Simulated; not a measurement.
# SnSiNH7O at 8 levels of theory: results, times and hardware

SnSiNH7O (SMILES [NH2][SnH2][SiH2]O) has 11 atoms, and is taken here as neutral and with spin multiplicity 1. A run at the CCSD(T)/def2-TZVPP level (252 basis functions) finished in 2.9 min, on 4 threads of an Arm Neoverse V2. Every run below took under five minutes.

Neighbour distances include: Sn–Si 2.57 Å, Sn–N 2.08 Å, Si–O 1.64 Å, Sn–H 1.71 Å. Single points, computed with an electronic-structure code. Settings: core potential. Hardware for each run: 4 threads of an Arm Neoverse V2.

| Method | Basis | Energy (hartree) | Correlation energy (hartree) | HOMO–LUMO gap (eV) | Dipole (D) | Wall time | Notes |
| --- | --- | --- | --- | --- | --- | --- | --- |
| PBE-D4 | def2-TZVPP (252 functions) | −637.78709 | – | 4.71 | 2.24 | 2.3 s | also forces |
| r²SCAN-D4 | def2-TZVPP (252 functions) | −638.07567 | – | 5.29 | 2.26 | 4.2 s | also forces |
| B3LYP-D4 | def2-TZVPP (252 functions) | −638.20368 | – | 6.22 | 2.30 | 4.3 s | also forces |
| PBE0-D4 | def2-TZVPP (252 functions) | −637.83062 | – | 6.64 | – | 2.7 s |  |
| ωB97X-V | def2-TZVPP (252 functions) | −637.98107 | – | 10.67 | – | 7.5 s |  |
| B2PLYP | def2-TZVPP (252 functions) | −637.66097 | – | – | – | 5.5 s | 11 frozen orbitals |
| MP2 | def2-QZVPP (476 functions) | −636.97932 | −1.18535 | – | – | 18 s | 11 frozen orbitals |
| CCSD(T) | def2-TZVPP (252 functions) | −636.76510 | −0.98869 | – | – | 2.9 min | 11 frozen orbitals |

With matching settings and hardware, r²SCAN-D4/def2-TZVPP took about 1.8 times as long as PBE-D4/def2-TZVPP, and B3LYP-D4/def2-TZVPP about 1.9 times. No ratio to PBE-D4/def2-TZVPP is drawn for the other higher levels, since the runs differ in settings.

The CCSD(T)/def2-TZVPP run was launched with `dft run in.yaml --threads 4 --pin off --events-out ev --progress --plain --max-ram 10444MiB`.

Each time is the wall time of a single run on a host shared with other jobs, which makes it rough. The times of the program are those of a development build of December 2026. Unless noted, its times include a search for a lower state from other starts. The results hold for the settings shown, and need not be converged.
